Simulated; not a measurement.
# Sn3Se6 at 2 levels of theory: results, times and hardware

The system is a slab of composition Sn3Se6. A run at the r²SCAN+rVV10 level (9 atoms, 6×6×1 k mesh) finished in 46 s, on 4 threads of an Intel Xeon 6975P-C (Granite Rapids).

Cell: 9 atoms, edges of 6.552, 6.552 and 21.380 Å, angles of 90°, 90° and 120°. Single points with forces, computed with an electronic-structure code. Settings: a 6×6×1 k mesh; no spin polarisation. Each run used 4 threads of an Intel Xeon 6975P-C (Granite Rapids).
- PBEsol (plane waves to 420 eV with PAW (an earlier set); also fields on a grid): 7.9 s; gap 0.75 eV, largest force 0.083 eV/Å
- r²SCAN+rVV10 (plane waves to 500 eV with PAW (an earlier set)): 46 s; gap 1.08 eV, largest force 0.087 eV/Å

No ratio is drawn from the two times, since the runs differ in settings.

The r²SCAN+rVV10 run was launched with `dft run input.yaml --threads 4 --pin off --max-ram 12288MiB --backend cpu --events-out ev --progress --plain --runs-dir out`.

Each time is the wall time of a single run on a shared host, where other jobs can slow it. The times of the program are those of a development build of December 2026. Gaps lie between the cell's highest filled and lowest empty level on the k mesh. The results hold for the settings shown, and need not be converged.
